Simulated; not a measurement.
# C5H3F3O: results and run times by method

C5H3F3O (SMILES FC(F)(F)c1ccoc1) has 12 atoms, and is taken here as neutral and with spin multiplicity 1. A run at the CCSD(T)/def2-SVP level (141 basis functions) needed 44 s, on 4 threads of an Arm Neoverse V1.

Neighbour distances: C–F 1.35 to 1.36 Å, C–O 1.36 to 1.37 Å, C–C 1.37 to 1.49 Å, C–H 1.09 Å. Single points, computed with an electronic-structure code. Each one ran with 4 threads of an Arm Neoverse V1.

| Method | Basis | Energy (hartree) | Correlation energy (hartree) | HOMO–LUMO gap (eV) | Dipole (D) | Wall time | Notes |
| --- | --- | --- | --- | --- | --- | --- | --- |
| PBE0 | def2-SVPD (216 functions) | −566.09996 | – | 6.79 | 2.34 | 6.0 s | also forces |
| MP2 | def2-TZVPP (321 functions) | −566.23220 | −1.75627 | – | – | 10 s | 9 frozen orbitals |
| CCSD(T) | def2-SVP (141 functions) | −565.25316 | −1.45317 | – | – | 44 s | 9 frozen orbitals |

No ratio to PBE0/def2-SVPD is drawn for MP2/def2-TZVPP or CCSD(T)/def2-SVP, since the runs differ in settings.

Another geometry was used too. Neighbour distances: C–F 1.34 to 1.35 Å, C–O 1.33 to 1.34 Å, C–C 1.36 to 1.49 Å, C–H 1.07 Å. Single point, run with an electronic-structure code. Settings: def2-SVP (141 functions); no search from other starts. r²SCAN-D4 took 1.9 s on 4 threads of an Arm Neoverse V1. Result: energy −566.37752 hartree.

The CCSD(T)/def2-SVP run was launched with `dft run input.yaml --threads 4 --pin off --max-ram 7830MiB --events-out events.jsonl --progress --plain --runs-dir runs`.

Times are wall-clock times, each measured once on a shared host, where other jobs can slow it. The program was a development build of December 2026, and later builds may differ in speed. Unless noted, its times include a search for a lower state from other starts. The results hold for the settings shown, and need not be converged.
